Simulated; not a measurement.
# How long does HSE06 take for InGa3As4?

The system is a crystal of composition InGa3As4. A run at the HSE06 level (8 atoms, 4×4×2 k mesh) finished in 90 s, on 4 threads of an Intel Xeon 6975P-C (Granite Rapids). Every run below took under five minutes.

Cell: 8 atoms, space group P-4m2, edges of 4.080, 4.080 and 11.588 Å, angles of 90°, 24.11 Å³ per atom. Single points with forces, stress and bands on a path, run with an electronic-structure code. Settings: no spin polarisation. Each one ran with 4 threads of an Intel Xeon 6975P-C (Granite Rapids).
- PBE (plane waves to 420 eV with PAW; 6×6×2 mesh; also fields on a grid): 9.0 s; gap 0.12 eV, pressure 2.5 GPa, largest force 0.009 eV/Å
- r²SCAN (plane waves to 500 eV with PAW; 6×6×2 mesh): 6.7 s; gap 0.58 eV, pressure 0.0 GPa, largest force 0.000 eV/Å
- HSE06 (plane waves to 420 eV with PAW; 4×4×2 mesh): 90 s; gap 0.97 eV, pressure 0.5 GPa, largest force 0.049 eV/Å

No ratio to PBE is drawn for r²SCAN or HSE06, since the runs differ in settings.

Starting cell: 8 atoms, space group P-4m2, edges of 4.139, 4.139 and 11.744 Å, angles of 90°, 25.15 Å³ per atom. Relaxation of cell and atoms, run with an electronic-structure code. Further output: fields on a grid. Settings: plane waves to 500 eV with PAW; a 6×6×2 k mesh; no spin polarisation. r²SCAN took 32 s on 4 threads of an Intel Xeon 6975P-C (Granite Rapids). Result: relaxed volume 24.11 Å³/atom, gap 0.58 eV.

The HSE06 run was launched with `dft run input.yaml --threads 4 --pin off --max-ram 6451MiB --backend cpu --events-out ev --progress --plain --runs-dir out`.

Times are wall-clock times, each measured once on a host shared with other jobs, which makes it rough. The program was a development build of December 2026, and later builds may differ in speed. Gaps are read on the k mesh, which can miss the band edges. Results belong to these settings; their convergence is not shown here.
